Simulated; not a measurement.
# LuZrO3: results and run times by method

The system is a crystal of composition LuZrO3. A run at the r²SCAN level (10 atoms, 12×12×4 k mesh) took 37 s, on 1 thread of an Intel Xeon 6975P-C (Granite Rapids).

Cell: 10 atoms, space group P6_3/mmc, edges of 3.614, 3.614 and 12.372 Å, angles of 90°, 90° and 120°, 14.00 Å³ per atom. Single points with forces and stress, computed with an electronic-structure code. Settings: no spin polarisation. Each one ran with 1 thread of an Intel Xeon 6975P-C (Granite Rapids).

| Method | Basis | k mesh | Gap (eV) | Pressure (GPa) | Largest force (eV/Å) | Wall time |
| --- | --- | --- | --- | --- | --- | --- |
| PBE | PAW, 420 eV | 6×6×2 | none | −0.3 | 0.092 | 6.2 s |
| r²SCAN | PAW, 500 eV | 12×12×4 | none | −3.3 | 0.068 | 37 s |

No ratio is drawn from the two times, since the runs differ in settings.

The r²SCAN run was launched with `dft run input.yaml --threads 1 --pin off --max-ram 2560MiB --backend cpu --events-out ev --progress --plain --runs-dir out`.

Times are wall-clock times, each measured once on a host shared with other jobs, which makes it rough. The times of the program are those of a development build of December 2026. Results belong to these settings; their convergence is not shown here.
